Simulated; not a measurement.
# What HF and r²SCAN cost for C5H4Cl2F2

C5H4Cl2F2 (SMILES FC1(CCl)C2(F)CC12Cl) has 13 atoms, and is taken here as neutral and with spin multiplicity 1. A run at the r²SCAN-D4/def2-SVP level (154 basis functions) needed 2.7 s, on 4 threads of an Arm Neoverse V1. Every run below took under ten seconds.

Neighbour distances: C–Cl 1.71 to 1.79 Å, C–F 1.33 to 1.38 Å, C–C 1.49 to 1.51 Å, C–H 1.08 to 1.09 Å. Single points, run with an electronic-structure code. Each one ran with 4 threads of an Arm Neoverse V1.

| Method | Basis | Energy (hartree) | Wall time | Notes |
| --- | --- | --- | --- | --- |
| r²SCAN-D4 | def2-SVP (154 functions) | −1312.09020 | 2.7 s | no search from other starts |
| HF | STO-3G (57 functions) | −1294.48290 | 0.28 s |  |

No cost ratio is given, since the runs differ in settings.

The r²SCAN-D4/def2-SVP run was launched with `dft run input.yaml --threads 4 --pin off --max-ram 7830MiB --events-out events.jsonl --progress --plain --runs-dir runs`.

Each time is the wall time of a single run on a host shared with other jobs, which makes it rough. The program was a development build of December 2026, and later builds may differ in speed. Unless noted, its times include a search for a lower state from other starts. The results hold for the settings shown, and need not be converged.
